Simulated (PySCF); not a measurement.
# What LDA and PBE0 cost for C5H10S

C5H10S (SMILES CSC1CCC1) has 16 atoms, and is taken here as neutral and with spin multiplicity 1. An NMR calculation at the PBE0/pcSseg-1 level (159 basis functions) needed 35 s in PySCF, on 1 thread of an Arm Neoverse N1. Every run below took under a minute.

Neighbour distances: C–S 1.81 to 1.82 Å, C–C 1.53 to 1.54 Å, C–H 1.08 to 1.09 Å. NMR calculations, run with PySCF 2.14.0 (with in-house routines). Settings: density fitting. Each one ran with 1 thread of an Arm Neoverse N1.
- LDA (6-311+G(2d,p), 230 functions): 50 s; mean C shielding 154.7 ppm, mean H shielding 29.08 ppm, HOMO–LUMO gap 4.45 eV
- OLYP (pcSseg-1, 159 functions): 37 s; mean C shielding 152.7 ppm, mean H shielding 29.47 ppm, HOMO–LUMO gap 4.90 eV
- PBE0 (pcSseg-1, 159 functions; also field gradients and fields on a grid): 35 s; mean C shielding 158.5 ppm, mean H shielding 29.52 ppm, HOMO–LUMO gap 7.08 eV

No ratio to LDA/6-311+G(2d,p) is drawn for PBE0/pcSseg-1, since the runs differ in settings.

Each time is the wall time of a single run on a shared host, where other jobs can slow it. The results hold for the settings shown, and need not be converged.
